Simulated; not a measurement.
# How long does HSE06 take for Al15O23Cl?

The system is a supercell of composition Al15O23Cl. A run at the HSE06 level (39 atoms, 1×1×1 shifted k mesh) needed 14 s, on one NVIDIA H100 GPU and 2 threads of an AMD EPYC 7R13 (Zen 3), building on an earlier run.

Cell: 39 atoms, edges of 5.181, 10.361 and 10.361 Å, angles of 55.3°, 8.98 Å³ per atom. Single points with forces, computed with an electronic-structure code. Settings: a 1×1×1 shifted k mesh; no spin polarisation. Each one ran with one NVIDIA H100 GPU and 2 threads of an AMD EPYC 7R13 (Zen 3).

| Method | Basis | Gap (eV) | Largest force (eV/Å) | Wall time | Notes |
| --- | --- | --- | --- | --- | --- |
| PBE | PAW (an earlier set), 550 eV | 0.14 | 0.013 | 7.0 s |  |
| r²SCAN | PAW (an earlier set), 500 eV | 0.16 | 0.218 | 7.3 s |  |
| HSE06 | PAW (an earlier set), 420 eV | 0.66 | 0.436 | 14 s | started from an earlier run; also populations and analysis of states |

No ratio to PBE is drawn for r²SCAN or HSE06, since the runs differ in settings. At one k point in this cell, the results of HSE06 may be off.

Times are wall-clock times, each measured once on a shared host, where other jobs can slow it. Other jobs may have used the GPU too. The program was a development build of December 2026, and later builds may differ in speed. Gaps lie between the cell's highest filled and lowest empty level on the k mesh. The 1×1×1 mesh is coarse, and a denser one would cost more. The results hold for the settings shown, and need not be converged.
